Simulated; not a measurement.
The cost of calculations on ZrGe2Si7H13OCl3

ZrGe2Si7H13OCl3 has 27 atoms, and is taken here as neutral and with spin multiplicity 1. A run at the CCSD(T)/def2-SVP level (285 basis functions) took 20 s, on one NVIDIA H100 GPU and 11 threads of an AMD EPYC 7R13 (Zen 3). Every run below took under a minute.

Neighbour distances include: Zr–Ge 3.51 Å, Ge–Ge 2.46 Å, Zr–Cl 2.35 Å, Zr–O 1.87 Å. Single points, computed with an electronic-structure code. Settings: core potential. Each one ran with one NVIDIA H100 GPU and 11 threads of an AMD EPYC 7R13 (Zen 3).

Method     Basis                     Energy (hartree)  Dipole (D)  Wall time  Notes
LDA        def2-TZVPP                −7672.18640       4.13        6.9 s      also forces
PBE-D4     def2-TZVPP                −7689.49296       3.96        7.7 s      also forces
B97M-V     def2-TZVPP                −7690.10751       3.63        10 s       also forces
r²SCAN-D4  def2-TZVPP                −7691.47535       4.03        7.2 s      also forces
B3LYP-D4   def2-TZVPP                −7692.11351       3.98        8.6 s      also forces
PBE0-D4    def2-TZVPP                −7689.88391       3.97        8.4 s      also forces
ωB97M-V    def2-TZVPP                −7691.17544       3.95        12 s       also forces
PBE-QIDH   def2-TZVPP                −7688.26591       –           11 s
MP2        def2-TZVPP                −7683.80225       –           6.1 s
CCSD(T)    def2-SVP (285 functions)  −7681.65762       –           20 s

No ratio to PBE-D4/def2-TZVPP is drawn for the higher levels, because of different settings or a GPU on a shared host.

Each time is the wall time of a single run on a shared host, where other jobs can slow it. Other jobs may have used the GPU too. The times of the program are those of a development build of December 2026. Unless noted, its times include a search for a lower state from other starts. Results belong to these settings; their convergence is not shown here.
